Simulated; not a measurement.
C3B at 2 levels of theory: results, times and hardware

C3B has 4 atoms, and is taken here with a charge of +1 and with spin multiplicity 3, which need not be its ground state. A run at the CCSD(T)/def2-TZVPP level (124 basis functions) took 46 s, on 1 thread of an AMD EPYC (Zen 3). Every run below took under a minute.

Neighbour distances: C–C 1.35 to 1.51 Å, B–C 1.54 Å. Single points, computed with an electronic-structure code. Settings: unrestricted. Hardware for each run: 1 thread of an AMD EPYC (Zen 3).

Method   Basis                       Energy (hartree)  Correlation energy (hartree)  Wall time  Notes
PBE0     def2-TZVPD (148 functions)  −138.36952        –                             32 s       also forces
CCSD(T)  def2-TZVPP (124 functions)  −138.21787        −0.48462                      46 s       4 frozen orbitals

No cost ratio is given, since the runs differ in settings.

The CCSD(T)/def2-TZVPP run was launched with:
    dft run input.yaml --threads 1 --pin off --max-ram 2610MiB --events-out events.jsonl --progress --plain --runs-dir runs

Times are wall-clock times, each measured once on a shared host, where other jobs can slow it. The program was a development build of December 2026, and later builds may differ in speed. Unless noted, its times include a search for a lower state from other starts. Results belong to these settings; their convergence is not shown here.
